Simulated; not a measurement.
Timings for CH7BOSi2: PBE, CCSD(T) and more

CH7BOSi2 has 12 atoms, and is taken here as neutral and with spin multiplicity 1. A run at the CCSD(T)/def2-TZVPP level (275 basis functions) took 2.9 min, on 4 threads of an Arm Neoverse V2. Every run below took under five minutes.

Neighbour distances include: Si–O 1.67 Å, B–Si 1.87 Å, C–O 1.33 Å, B–C 1.48 Å. Single points, run with an electronic-structure code. Each one ran with 4 threads of an Arm Neoverse V2.

Method     Basis                       Energy (hartree)  Correlation energy (hartree)  HOMO–LUMO gap (eV)  Dipole (D)  Wall time  Notes
PBE-D4     def2-TZVPP (275 functions)  −720.92734        –                             2.21                2.26        2.8 s      also forces
r²SCAN-D4  def2-TZVPP (275 functions)  −721.26797        –                             2.43                2.26        5.5 s      also forces
PBE0-D4    def2-TZVPP (275 functions)  −720.99035        –                             3.72                –           3.4 s
ωB97M-V    def2-TZVPP (275 functions)  −721.28488        –                             7.40                2.26        13 s       also forces
ωB97X-V    def2-TZVPP (275 functions)  −721.25540        –                             7.55                –           8.5 s
B2PLYP     def2-TZVPP (275 functions)  −721.04317        –                             –                   –           6.5 s      13 frozen orbitals
MP2        def2-QZVPP (521 functions)  −720.20378        −0.80613                      –                   –           30 s       13 frozen orbitals
CCSD(T)    def2-TZVPP (275 functions)  −720.21427        −0.84144                      –                   –           2.9 min    13 frozen orbitals

With matching settings and hardware, r²SCAN-D4/def2-TZVPP took about 2.0 times as long as PBE-D4/def2-TZVPP, and ωB97M-V/def2-TZVPP about 4.5 times. No ratio to PBE-D4/def2-TZVPP is drawn for the other higher levels, since the runs differ in settings.

The CCSD(T)/def2-TZVPP run was launched with:
    dft run in.yaml --threads 4 --pin off --events-out ev --progress --plain --max-ram 10444MiB

Each time is the wall time of a single run on a shared host, where other jobs can slow it. The times of the program are those of a development build of December 2026. Unless noted, its times include a search for a lower state from other starts. Results belong to these settings; their convergence is not shown here.
